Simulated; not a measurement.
# Hg3: results and run times by method

Hg3 has 3 atoms, and is taken here with a charge of +1 and with spin multiplicity 2. A run at the PBE0/def2-TZVP level (129 basis functions) finished in 14 s, on 4 threads of an Arm Neoverse V2.

No bond of normal length joins Hg, Hg and Hg, which come within 3.35 Å. Single points, computed with an electronic-structure code. Settings: def2-TZVP (129 functions); unrestricted; core potential. Hardware for each run: 4 threads of an Arm Neoverse V2.
- PBE (no search from other starts; started from an earlier run): 2.1 s; energy −460.35043 hartree
- r²SCAN (no search from other starts; started from an earlier run): 4.9 s; energy −460.43595 hartree
- PBE0: 14 s; energy −460.22646 hartree

No ratio to PBE is drawn for r²SCAN or PBE0, because of different settings or a start from an earlier run.

The PBE0 run was launched with `dft run in.yaml --threads 4 --pin off --events-out ev --progress --plain --max-ram 3916MiB`.

Each time is the wall time of a single run on a host shared with other jobs, which makes it rough. The program was a development build of December 2026, and later builds may differ in speed. Unless noted, its times include a search for a lower state from other starts. The results hold for the settings shown, and need not be converged.
